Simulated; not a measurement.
# How long does CCSD(T) take for C2H9InN2OSi?

C2H9InN2OSi has 16 atoms, and is taken here with a charge of +1 and with spin multiplicity 2. A run at the CCSD(T)/def2-TZVPP level (373 basis functions) finished in 4.1 min, on one NVIDIA H100 GPU and 2 threads of an AMD EPYC 7R13 (Zen 3).

Neighbour distances include: In–O 2.04 Å, In–N 2.14 to 2.39 Å, In–C 2.55 to 2.72 Å, Si–C 1.89 Å. Single points, computed with an electronic-structure code. Settings: unrestricted; core potential. Each one ran with one NVIDIA H100 GPU and 2 threads of an AMD EPYC 7R13 (Zen 3).

| Method | Basis | Energy (hartree) | Correlation energy (hartree) | Wall time | Notes |
| --- | --- | --- | --- | --- | --- |
| PBE-D4 | def2-TZVPP (373 functions) | −745.33747 | – | 12 s |  |
| r²SCAN-D4 | def2-TZVPP (373 functions) | −745.69460 | – | 11 s |  |
| B3LYP-D4 | def2-TZVPP (373 functions) | −745.89585 | – | 13 s |  |
| PBE0-D4 | def2-TZVPP (373 functions) | −745.37144 | – | 8.5 s |  |
| ωB97M-V | def2-TZVPP (373 functions) | −745.60214 | – | 15 s |  |
| B2PLYP | def2-TZVPP (373 functions) | −745.23593 | – | 14 s | 14 frozen orbitals |
| MP2 | def2-QZVPP (707 functions) | −744.35744 | −1.63078 | 19 s | 14 frozen orbitals |
| CCSD(T) | def2-TZVPP (373 functions) | −744.17855 | −1.47463 | 4.1 min | 14 frozen orbitals |

No ratio to PBE-D4/def2-TZVPP is drawn for the higher levels, because of different settings or searches for a lower state.

The CCSD(T)/def2-TZVPP run was launched with `dft run in.yaml --threads 2 --pin off --events-out ev --progress --plain --max-ram 20480MiB --backend cuda --devices 0, --max-vram 18GiB`.

Times are wall-clock times, each measured once on a host shared with other jobs, which makes it rough. Other jobs may have used the GPU too. The program was a development build of December 2026, and later builds may differ in speed. Unless noted, its times include a search for a lower state from other starts. Results belong to these settings; their convergence is not shown here.
